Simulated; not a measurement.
# Sr2LaNbO6 at 2 levels of theory: results, times and hardware

The system is a periodic cell of composition Sr2LaNbO6. A run at the r²SCAN level (40 atoms, 3×3×3 k mesh) finished in 2.2 min, on 1 thread of an Arm Neoverse V1.

Cell: 40 atoms, space group Pn-3, edges of 8.568 Å, angles of 90°, 15.73 Å³ per atom. Single points with forces, stress, populations and field gradients, computed with an electronic-structure code. Settings: a 3×3×3 k mesh; no spin polarisation. Each one ran with 1 thread of an Arm Neoverse V1.

| Method | Basis | Gap (eV) | Pressure (GPa) | Largest force (eV/Å) | Wall time | Notes |
| --- | --- | --- | --- | --- | --- | --- |
| PBE | PAW, 420 eV | 3.22 | −1.4 | 0.316 | 82 s | also fields on a grid |
| r²SCAN | PAW, 500 eV | 3.63 | −3.8 | 0.533 | 2.2 min |  |

No ratio is drawn from the two times, since the runs differ in settings.

The r²SCAN run was launched with `dft run input.yaml --threads 1 --pin off --max-ram 2560MiB --backend cpu --events-out ev --progress --plain --runs-dir out`.

Times are wall-clock times, each measured once on a host shared with other jobs, which makes it rough. The program was a development build of December 2026, and later builds may differ in speed. Gaps are read on the k mesh, which can miss the band edges. Results belong to these settings; their convergence is not shown here.
